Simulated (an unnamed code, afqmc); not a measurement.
# BGeSi at 15 levels of theory: results, times and hardware

BGeSi has 3 atoms, and is taken here as neutral and with spin multiplicity 2. A run at the CCSDT(Q)/cc-pVDZ level (59 basis functions) took 81 s in the unnamed code, on 1 thread of an Arm Neoverse V1.

Neighbour distances: Ge–Si 2.50 Å, B–Ge 1.93 Å, B–Si 1.84 Å. Single points, run with the unnamed code. Each one ran with 1 thread of an Arm Neoverse V1.

| Method | Basis | Energy (hartree) | Correlation energy (hartree) | Wall time | Notes |
| --- | --- | --- | --- | --- | --- |
| PBE | cc-pVDZ (59 functions) | −2390.69551 | – | 8.5 s | unrestricted |
| B97M-V | cc-pVDZ (59 functions) | −2390.73446 | – | 36 s | unrestricted |
| r²SCAN | cc-pVDZ (59 functions) | −2391.13274 | – | 29 s | unrestricted |
| HF | cc-pVDZ (59 functions) | −2388.81625 | – | 8.0 s | unrestricted |
| B3LYP | cc-pVDZ (59 functions) | −2391.24987 | – | 5.5 s | unrestricted |
| PBE0 | cc-pVDZ (59 functions) | −2390.76793 | – | 6.0 s | unrestricted |
| ωB97M-V | cc-pVDZ (59 functions) | −2391.04227 | – | 27 s | unrestricted |
| B2PLYP | cc-pVDZ (59 functions) | −2390.61669 | – | 11 s | 20 frozen orbitals; unrestricted |
| MP2 | 6-31G (51 functions) | −2388.76806 | −0.33841 | 6.0 s | 15 frozen orbitals; restricted open-shell |
| RPA@PBE | cc-pVDZ (59 functions) | −2389.19576 | −0.42068 | 12 s | 20 frozen orbitals; unrestricted |
| FIC-NEVPT4(SD)(9,9) | cc-pVDZ (59 functions) | −2389.09225 | – | 18 s | frozen core; restricted open-shell |
| CCSD(T) | cc-pVDZ (59 functions) | −2389.09289 | −0.29326 | 27 s | 20 frozen orbitals; restricted open-shell |
| CCSDT | cc-pVDZ (59 functions) | −2389.09361 | −0.29397 | 33 s | 20 frozen orbitals; restricted open-shell; no search from other starts |
| CCSDT(Q) | cc-pVDZ (59 functions) | −2389.09611 | −0.29647 | 81 s | 20 frozen orbitals; restricted open-shell |

No ratio to PBE/cc-pVDZ is drawn for the higher levels, because of different settings or searches for a lower state. ⟨S²⟩ of the unrestricted determinant reaches 1.40, against 0.75 for a pure spin state. CCSDT(Q)/cc-pVDZ lies 3.22 millihartree below CCSD(T)/cc-pVDZ. The T1 diagnostic reaches 0.056, so coupled cluster is less dependable here than usual.

The geometry is the same as above. Single point, computed with afqmc (an in-house AFQMC program). Settings: cc-pVDZ (59 functions); unrestricted; 11 correlated electrons; integrals made beforehand. AFQMC/HF (phaseless, with the HF trial state; statistical error 2.62 millihartree) result: energy −2389.09170 hartree.

The CCSDT(Q)/cc-pVDZ run was launched with `dft run in.yaml --threads 1 --pin off --events-out ev --progress --plain --max-ram 2393MiB`.

Each time is the wall time of a single run on a host shared with other jobs, which makes it rough. The times of the unnamed code are those of a development build of December 2026. Unless noted, its times include a search for a lower state from other starts. The results hold for the settings shown, and need not be converged.
